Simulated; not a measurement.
How long does r²SCAN take for GaAlSiHF2?

GaAlSiHF2 has 6 atoms, and is taken here with a charge of +1 and with spin multiplicity 1. A run at the r²SCAN-D4/def2-SVP level (101 basis functions) finished in 1.8 s, on 1 thread of an Intel Xeon 6975P-C (Granite Rapids). Every run below took under ten seconds.

Neighbour distances: Ga–F 2.20 Å, Al–Si 2.43 Å, Al–F 1.64 to 1.84 Å, Si–H 1.52 Å. Single points, run with an electronic-structure code. Each one ran with 1 thread of an Intel Xeon 6975P-C (Granite Rapids).

Method     Basis                     Energy (hartree)  HOMO–LUMO gap (eV)  Wall time  Notes
r²SCAN-D4  def2-SVP (101 functions)  −2656.18039       1.77                1.8 s      no search from other starts
HF         STO-3G (47 functions)     −2621.96749       –                   1.8 s

No ratio is drawn from the two times, since the runs differ in settings.

The r²SCAN-D4/def2-SVP run was launched with:
    dft run input.yaml --threads 1 --pin off --max-ram 2610MiB --events-out events.jsonl --progress --plain --runs-dir runs

Each time is the wall time of a single run on a shared host, where other jobs can slow it. The times of the program are those of a development build of December 2026. Unless noted, its times include a search for a lower state from other starts. The results hold for the settings shown, and need not be converged.
